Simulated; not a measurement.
# Al2SiH6O at 11 levels of theory: results, times and hardware

Al2SiH6O (SMILES [AlH2][O][SiH2][AlH2]) has 10 atoms, and is taken here as neutral and with spin multiplicity 1. A run at the CCSD(T)/def2-TZVPP level (241 basis functions) needed 6.9 min, on 2 threads of an Arm Neoverse V2. Every run below took under ten minutes.

Neighbour distances include: Al–Si 2.47 Å, Si–O 1.63 Å, Al–O 1.68 Å, Si–H 1.50 Å. Single points, run with an electronic-structure code. Each run used 2 threads of an Arm Neoverse V2.

| Method | Basis | Energy (hartree) | Correlation energy (hartree) | HOMO–LUMO gap (eV) | Dipole (D) | Wall time | Notes |
| --- | --- | --- | --- | --- | --- | --- | --- |
| LDA | def2-TZVPP (241 functions) | −849.43133 | – | 3.13 | – | 1.8 s |  |
| BLYP-D4 | def2-TZVPP (241 functions) | −853.29610 | – | 3.27 | – | 3.0 s |  |
| B97M-V | def2-TZVPP (241 functions) | −853.09601 | – | 3.61 | – | 13 s |  |
| r²SCAN-D4 | def2-TZVPP (241 functions) | −853.17502 | – | 3.76 | 0.31 | 7.0 s | also forces |
| HSE06-D4 | def2-TZVPP (241 functions) | −852.83747 | – | 4.35 | – | 4.7 s |  |
| PBE0-D4 | def2-TZVPP (241 functions) | −852.86079 | – | 5.11 | – | 4.2 s |  |
| r²SCAN0-D4 | def2-TZVPP (241 functions) | −853.15256 | – | 5.40 | – | 7.5 s |  |
| B2PLYP | def2-TZVPP (241 functions) | −852.89142 | – | – | – | 7.5 s | 16 frozen orbitals |
| MP2 | def2-QZVPP (447 functions) | −851.84328 | −0.55613 | – | – | 26 s | 16 frozen orbitals |
| RPA@PBE | def2-TZVPP (241 functions) | −852.14795 | −0.94889 | – | – | 7.0 s | 16 frozen orbitals |
| CCSD(T) | def2-TZVPP (241 functions) | −851.84476 | −0.58543 | – | – | 6.9 min | 16 frozen orbitals |

At the same numerical settings on the same kind of machine, B2PLYP/def2-TZVPP took about 4.2 times as long as LDA/def2-TZVPP, RPA@PBE/def2-TZVPP about 3.9 times and CCSD(T)/def2-TZVPP about 230 times. No ratio to LDA/def2-TZVPP is drawn for r²SCAN-D4/def2-TZVPP or MP2/def2-QZVPP, since the runs differ in settings.

The CCSD(T)/def2-TZVPP run was launched with `dft run in.yaml --threads 2 --pin off --events-out ev --progress --plain --max-ram 4352MiB`.

Times are wall-clock times, each measured once on a host shared with other jobs, which makes it rough. The program was a development build of December 2026, and later builds may differ in speed. Unless noted, its times include a search for a lower state from other starts. The results hold for the settings shown, and need not be converged.
